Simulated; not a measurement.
# Timings for CH9NOSi3: HF and r²SCAN

CH9NOSi3 (SMILES [SiH3][SiH]1CN[SiH2]O1) has 15 atoms, and is taken here as neutral and with spin multiplicity 1. A run at the r²SCAN-D4/def2-SVP level (141 basis functions) took 1.9 s, on 4 threads of an Arm Neoverse V1. Every run below took under ten seconds.

Neighbour distances include: Si–Si 2.30 Å, Si–O 1.63 to 1.64 Å, Si–N 1.71 Å, Si–C 1.93 Å. Single points, run with an electronic-structure code. Each one ran with 4 threads of an Arm Neoverse V1.

| Method | Basis | Energy (hartree) | Wall time | Notes |
| --- | --- | --- | --- | --- |
| r²SCAN-D4 | def2-SVP (141 functions) | −1041.47530 | 1.9 s | no search from other starts |
| HF | STO-3G (51 functions) | −1027.12916 | 0.20 s |  |

No ratio is drawn from the two times, since the runs differ in settings.

The r²SCAN-D4/def2-SVP run was launched with `dft run input.yaml --threads 4 --pin off --max-ram 7830MiB --events-out events.jsonl --progress --plain --runs-dir runs`.

Each time is the wall time of a single run on a shared host, where other jobs can slow it. The program was a development build of December 2026, and later builds may differ in speed. Unless noted, its times include a search for a lower state from other starts. Results belong to these settings; their convergence is not shown here.
